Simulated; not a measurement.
# Timings for C2H6InLiO: PBE0, CCSD(T) and more

C2H6InLiO has 11 atoms, and is taken here as neutral and with spin multiplicity 1. A run at the CCSD(T)/def2-SVP level (107 basis functions) needed 16 s, on 2 threads of an Arm Neoverse V1. Every run below took under a minute.

Neighbour distances include: In–O 2.29 Å, In–C 2.21 to 2.72 Å, Li–In 2.70 Å, C–O 1.42 Å. Single points, computed with an electronic-structure code. Settings: core potential. Each one ran with 2 threads of an Arm Neoverse V1.

| Method | Basis | Energy (hartree) | Correlation energy (hartree) | HOMO–LUMO gap (eV) | Dipole (D) | Wall time | Notes |
| --- | --- | --- | --- | --- | --- | --- | --- |
| PBE0 | def2-TZVPD (241 functions) | −352.57966 | – | 5.53 | 3.40 | 11 s | also forces |
| MP2 | def2-TZVPP (246 functions) | −351.75329 | −0.93642 | – | – | 6.9 s | 7 frozen orbitals |
| CCSD(T) | def2-SVP (107 functions) | −351.27296 | −0.64509 | – | – | 16 s | 7 frozen orbitals |

No ratio to PBE0/def2-TZVPD is drawn for MP2/def2-TZVPP or CCSD(T)/def2-SVP, since the runs differ in settings.

The CCSD(T)/def2-SVP run was launched with `dft run input.yaml --threads 2 --pin off --max-ram 4350MiB --events-out events.jsonl --progress --plain --runs-dir runs`.

Each time is the wall time of a single run on a host shared with other jobs, which makes it rough. The program was a development build of December 2026, and later builds may differ in speed. Unless noted, its times include a search for a lower state from other starts. The results hold for the settings shown, and need not be converged.
